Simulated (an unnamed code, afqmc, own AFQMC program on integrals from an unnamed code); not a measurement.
# ZrF at 14 levels of theory: results, times and hardware

ZrF has 2 atoms, and is taken here as neutral and with spin multiplicity 4, which need not be its ground state. A run at the CCSDT(Q)/def2-TZVPP level (87 basis functions) took 66 s in the unnamed code, on one NVIDIA H100 GPU and 2 threads of an AMD EPYC 7R13 (Zen 3).

Neighbour distances: Zr–F 1.89 Å. The geometry need not be a minimum. Single points, run with the unnamed code. Settings: core potential.

| Method | Basis | Energy (hartree) | Correlation energy (hartree) | Wall time | Hardware | Notes |
| --- | --- | --- | --- | --- | --- | --- |
| LDA | def2-TZVPP (87 functions) | −146.14575 | – | 4.9 s | 1 thread, AMD EPYC 7R13 (Zen 3) | unrestricted |
| PBE | def2-TZVPP (87 functions) | −146.82127 | – | 16 s | 1 thread, AMD EPYC 7R13 (Zen 3) | unrestricted |
| r²SCAN | def2-TZVPP (87 functions) | −146.88799 | – | 28 s | 1 thread, AMD EPYC 7R13 (Zen 3) | unrestricted |
| HF | def2-TZVPP (87 functions) | −146.03085 | – | 6.0 s | 1 thread, AMD EPYC 7R13 (Zen 3) | unrestricted |
| B3LYP | def2-TZVPP (87 functions) | −146.91837 | – | 8.5 s | 1 thread, AMD EPYC 7R13 (Zen 3) | unrestricted |
| PBE0 | def2-TZVPP (87 functions) | −146.79652 | – | 8.0 s | 1 thread, AMD EPYC 7R13 (Zen 3) | unrestricted |
| ωB97M-V | def2-TZVPP (87 functions) | −146.79087 | – | 30 s | 1 thread, AMD EPYC 7R13 (Zen 3) | unrestricted |
| B2PLYP | def2-TZVPP (87 functions) | −146.69119 | – | 12 s | 1 thread, AMD EPYC 7R13 (Zen 3) | 5 frozen orbitals; unrestricted |
| MP2 | def2-SVP (45 functions) | −146.24788 | −0.36329 | 3.3 s | 1 thread, Arm Neoverse V1 | no frozen orbitals; restricted open-shell; density fitting; also forces |
| RPA@PBE | def2-TZVPP (87 functions) | −146.50590 | −0.51151 | 19 s | 1 thread, AMD EPYC 7R13 (Zen 3) | 5 frozen orbitals; unrestricted |
| CCSD(T) | def2-QZVPP (138 functions) | −146.37960 | −0.34221 | 33 s | 1 × NVIDIA H100 + 2 threads, AMD EPYC 7R13 (Zen 3) | 5 frozen orbitals; unrestricted |

No ratio to PBE/def2-TZVPP is drawn for the higher levels, because of different hardware or settings or searches for a lower state.

Another geometry was used too. No bond of normal length joins Zr and F, which come within 5.19 Å. The geometry need not be a minimum. Single points, computed with the unnamed code. Settings: def2-TZVPP (87 functions); core potential.

| Method | Energy (hartree) | Correlation energy (hartree) | Wall time | Hardware | Notes |
| --- | --- | --- | --- | --- | --- |
| PBE | −146.62433 | – | 97 s | 1 thread, AMD EPYC 7R13 (Zen 3) | unrestricted |
| SC-NEVPT2(5,5) | −146.09167 | – | 23 s | 1 × NVIDIA H100 + 2 threads, AMD EPYC 7R13 (Zen 3) | frozen core; restricted open-shell |
| CCSDT(Q) | −146.13156 | −0.27520 | 66 s | 1 × NVIDIA H100 + 2 threads, AMD EPYC 7R13 (Zen 3) | 5 frozen orbitals; unrestricted |

No ratio to PBE is drawn for SC-NEVPT2(5,5) or CCSDT(Q), since the runs differ in hardware or settings. ⟨S²⟩ of the unrestricted determinant reaches 4.28, against 3.75 for a pure spin state.

Neighbour distances: Zr–F 1.89 Å. The geometry need not be a minimum. Single points, run with afqmc (an in-house AFQMC program). Settings: unrestricted; 11 correlated electrons; integrals made beforehand.

| Method | Basis | Energy (hartree) | Hardware | Notes |
| --- | --- | --- | --- | --- |
| AFQMC/HF | def2-SVP (45 functions) | −146.12445 | 1 thread, Intel Xeon 6975P-C (Granite Rapids) | phaseless, with the HF trial state; statistical error 3.02 millihartree |
| AFQMC/HF | def2-TZVP (71 functions) | −146.33412 | 1 × NVIDIA H100 + 2 threads, AMD EPYC 7R13 (Zen 3) | phaseless, with the HF trial state; statistical error 0.98 millihartree |

The CCSDT(Q)/def2-TZVPP run was launched with `dft run in.yaml --threads 2 --pin off --events-out ev --progress --plain --max-ram 16896MiB --backend cuda --devices 0, --max-vram 18GiB`.

Each time is the wall time of a single run on a shared host, where other jobs can slow it. Other jobs may have used the GPU too. The unnamed code was a development build of December 2026, and later builds may differ in speed. Unless noted, its times include a search for a lower state from other starts. Results belong to these settings; their convergence is not shown here.
